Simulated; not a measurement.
C3H10O2Si: results and run times by method

C3H10O2Si (SMILES CO[SiH](C)CO) has 16 atoms, and is taken here as neutral and with spin multiplicity 1. A run at the CCSD(T)/def2-SVP level (138 basis functions) finished in 55 s, on 2 threads of an Arm Neoverse V1. Every run below took under a minute.

Neighbour distances include: Si–O 1.68 Å, Si–C 1.87 to 1.89 Å, C–O 1.41 to 1.42 Å, Si–H 1.50 Å. Single points, run with an electronic-structure code. Each one ran with 2 threads of an Arm Neoverse V1.

Method   Basis                       Energy (hartree)  Correlation energy (hartree)  Wall time  Notes
MP2      def2-TZVPP (337 functions)  −559.37344        −1.13010                      19 s       10 frozen orbitals
CCSD(T)  def2-SVP (138 functions)    −558.80868        −0.99125                      55 s       10 frozen orbitals

No cost ratio is given, since the runs differ in settings.

Another geometry was used too. Neighbour distances include: Si–O 1.63 Å, Si–C 1.90 to 1.91 Å, C–O 1.40 to 1.42 Å, Si–H 1.47 Å. Single point, run with an electronic-structure code. Settings: def2-SVP (138 functions); no search from other starts. r²SCAN-D4 took 3.9 s on 2 threads of an Arm Neoverse V1. Result: energy −559.82816 hartree, HOMO–LUMO gap 6.51 eV.

The CCSD(T)/def2-SVP run was launched with:
    dft run input.yaml --threads 2 --pin off --max-ram 5220MiB --events-out events.jsonl --progress --plain --runs-dir runs

Each time is the wall time of a single run on a shared host, where other jobs can slow it. The program was a development build of December 2026, and later builds may differ in speed. Unless noted, its times include a search for a lower state from other starts. The results hold for the settings shown, and need not be converged.
